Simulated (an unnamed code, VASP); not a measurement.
# LiMgBN2 at 6 levels of theory: results, times and hardware

The system is a crystal of composition LiMgBN2. A run at the HSE06 level (5 atoms, 6×6×6 k mesh) finished in 2.8 min in the unnamed code, on 4 threads of an AMD EPYC 7R43 (Zen 3).

Cell: 5 atoms, space group I-4m2, edges of 5.169 Å, angles of 137.2°, 137.2° and 62.1°, 12.59 Å³ per atom. Single points with forces and stress, computed with the unnamed code. Settings: no spin polarisation.

| Method | Basis | k mesh | Gap (eV) | Pressure (GPa) | Largest force (eV/Å) | Wall time | Hardware | Notes |
| --- | --- | --- | --- | --- | --- | --- | --- | --- |
| PBE | PAW, 420 eV | 6×6×6 | 2.70 | 2.4 | 0.282 | 1.9 s | 4 threads, Intel Xeon Platinum 8488C (Sapphire Rapids) | also fields on a grid |
| r²SCAN | PAW, 500 eV | 10×10×10 | 2.97 | 0.0 | 0.001 | 16 s | 4 threads, AMD EPYC 7R43 (Zen 3) | also bands on a path and fields on a grid |
| HF | PAW, 420 eV | 6×6×6 | 10.34 | −0.5 | 1.162 | 2.8 min | 4 threads, AMD EPYC 7R43 (Zen 3) | also bands on a path |
| HSE06 | PAW, 420 eV | 6×6×6 | 3.82 | −0.2 | 0.169 | 2.8 min | 4 threads, AMD EPYC 7R43 (Zen 3) | also bands on a path |
| PBE0 | PAW, 420 eV | 6×6×6 | 4.54 | −0.2 | 0.182 | 2.8 min | 4 threads, AMD EPYC 7R43 (Zen 3) | also bands on a path and fields on a grid |

With matching settings and hardware, HSE06 took about as long as HF. No ratio to HF is drawn for PBE0, since the runs differ in settings. The gap is 1.12 eV wider with HSE06 than with PBE.

Another cell: 5 atoms, space group I-4m2, edges of 5.200 Å, angles of 136.9°, 136.9° and 62.6°, 12.96 Å³ per atom. Single points with forces and stress, run with VASP 6.6.1. Settings: plane waves to 520 eV with PAW (B, Li_sv, Mg, N); a 6×6×6 k mesh; no spin polarisation. Each run used one NVIDIA H100 GPU and 1 MPI rank on an AMD EPYC 7R13 (Zen 3).

| Method | Gap (eV) | Largest force (eV/Å) |
| --- | --- | --- |
| LDA | 2.40 | 0.112 |
| r²SCAN | 2.88 | 0.209 |

From LDA to r²SCAN the gap goes from 2.40 to 2.88 eV.

Starting cell: 5 atoms, space group I-4m2, edges of 5.198 Å, angles of 137°, 137° and 62.4°, 12.90 Å³ per atom. Relaxations of cell and atoms, run with the unnamed code. Settings: an 8×8×8 k mesh; no spin polarisation. Each one ran with 4 threads of an AMD EPYC 7R43 (Zen 3).

| Method | Basis | Relaxed volume (Å³/atom) | Gap (eV) | Wall time | Notes |
| --- | --- | --- | --- | --- | --- |
| LDA | PAW, 420 eV | 12.17 | 2.59 | 23 s | also fields on a grid |
| r²SCAN | PAW, 500 eV | 12.59 | 2.97 | 29 s |  |

No cost ratio is given, since the runs differ in settings.

The HSE06 run was launched with `dft run input.yaml --threads 4 --pin off --max-ram 5529MiB --backend cpu --events-out ev --progress --plain --runs-dir out`.

Times are wall-clock times, each measured once on a host shared with other jobs, which makes it rough. Other jobs may have used the GPU too. The unnamed code was a development build of December 2026, and later builds may differ in speed. Gaps are read on the k mesh, which can miss the band edges. Results belong to these settings; their convergence is not shown here.
